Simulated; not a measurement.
How long does CCSD(T) take for C2H4SSe?

C2H4SSe (SMILES CC(=S)[SeH]) has 8 atoms, and is taken here as neutral and with spin multiplicity 1. A run at the CCSD(T)/def2-TZVPP level (208 basis functions) finished in 59 s, on 4 threads of an Arm Neoverse V2. Every run below took under a minute.

Neighbour distances include: C–Se 1.89 Å, C–S 1.62 Å, C–C 1.49 Å, Se–H 1.47 Å. Single points, run with an electronic-structure code. Each run used 4 threads of an Arm Neoverse V2.

Method     Basis                       Energy (hartree)  Correlation energy (hartree)  HOMO–LUMO gap (eV)  Dipole (D)  Wall time  Notes
PBE-D4     def2-TZVPP (208 functions)  −2877.76357       –                             2.45                2.88        1.6 s      also forces
r²SCAN-D4  def2-TZVPP (208 functions)  −2878.30668       –                             2.77                3.06        3.2 s      also forces
B3LYP-D4   def2-TZVPP (208 functions)  −2878.45803       –                             4.06                2.91        2.9 s      also forces
PBE0-D4    def2-TZVPP (208 functions)  −2877.87598       –                             4.48                –           1.9 s
ωB97X-V    def2-TZVPP (208 functions)  −2878.08051       –                             8.92                –           5.0 s
B2PLYP     def2-TZVPP (208 functions)  −2877.81158       –                             –                   –           3.5 s      16 frozen orbitals
MP2        def2-QZVPP (393 functions)  −2876.64024       −1.12305                      –                   –           13 s       16 frozen orbitals
CCSD(T)    def2-TZVPP (208 functions)  −2876.30880       −0.85382                      –                   –           59 s       16 frozen orbitals

On like hardware and at like settings, r²SCAN-D4/def2-TZVPP took about 1.9 times as long as PBE-D4/def2-TZVPP, and B3LYP-D4/def2-TZVPP about 1.7 times. No ratio to PBE-D4/def2-TZVPP is drawn for the other higher levels, since the runs differ in settings.

The CCSD(T)/def2-TZVPP run was launched with:
    dft run in.yaml --threads 4 --pin off --events-out ev --progress --plain --max-ram 10444MiB

Times are wall-clock times, each measured once on a shared host, where other jobs can slow it. The program was a development build of December 2026, and later builds may differ in speed. Unless noted, its times include a search for a lower state from other starts. Results belong to these settings; their convergence is not shown here.
